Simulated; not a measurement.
# SbF6: results and run times by method

SbF6 (SMILES [F][Sb-]([F])([F])([F])([F])[F]) has 7 atoms, and is taken here with a charge of −1 and with spin multiplicity 3, which need not be its ground state. A run at the PBE0/def2-SVPD level (170 basis functions) needed 2.0 min, on 2 threads of an Arm Neoverse V1.

Neighbour distances: Sb–F 1.93 Å. Single point, computed with an electronic-structure code. Settings: def2-SVPD (170 functions); unrestricted; core potential. PBE0 took 2.0 min on 2 threads of an Arm Neoverse V1. Result: energy −838.31553 hartree.

Another geometry was used too. Neighbour distances: Sb–F 1.92 Å. Single point, run with an electronic-structure code. Settings: def2-SVPD (170 functions); unrestricted; no search from other starts; core potential. r²SCAN-D4 took 10 s on 2 threads of a virtual AMD Turin (Zen 5). Result: energy −838.74896 hartree.

The highest filled level lies above zero in at least one run, where the extra charge is then held only by the finite basis.

The PBE0 run was launched with `dft run input.yaml --threads 2 --pin off --max-ram 6090MiB --events-out events.jsonl --progress --plain --runs-dir runs`.

Each time is the wall time of a single run on a shared host, where other jobs can slow it. The times of the program are those of a development build of December 2026. Unless noted, its times include a search for a lower state from other starts. The results hold for the settings shown, and need not be converged.
